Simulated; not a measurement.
# BPHF: results and run times by method

BPHF (SMILES B=PF) has 4 atoms, and is taken here as neutral and with spin multiplicity 1. A run at the r²SCAN-D4/def2-SVP level (51 basis functions) needed 2.0 s, on 1 thread of an AMD EPYC (Zen 3). Every run below took under ten seconds.

Neighbour distances: P–F 1.66 Å, B–P 1.72 Å, B–H 1.15 Å. Single points, run with an electronic-structure code. Each one ran with 1 thread of an AMD EPYC (Zen 3).
- r²SCAN-D4 (def2-SVP, 51 functions; no search from other starts): 2.0 s; energy −466.27116 hartree, HOMO–LUMO gap 1.81 eV
- HF (STO-3G, 20 functions): 0.25 s; energy −459.77982 hartree

No cost ratio is given, since the runs differ in settings.

The r²SCAN-D4/def2-SVP run was launched with `dft run input.yaml --threads 1 --pin off --max-ram 2610MiB --events-out events.jsonl --progress --plain --runs-dir runs`.

Each time is the wall time of a single run on a host shared with other jobs, which makes it rough. The program was a development build of December 2026, and later builds may differ in speed. Unless noted, its times include a search for a lower state from other starts. The results hold for the settings shown, and need not be converged.
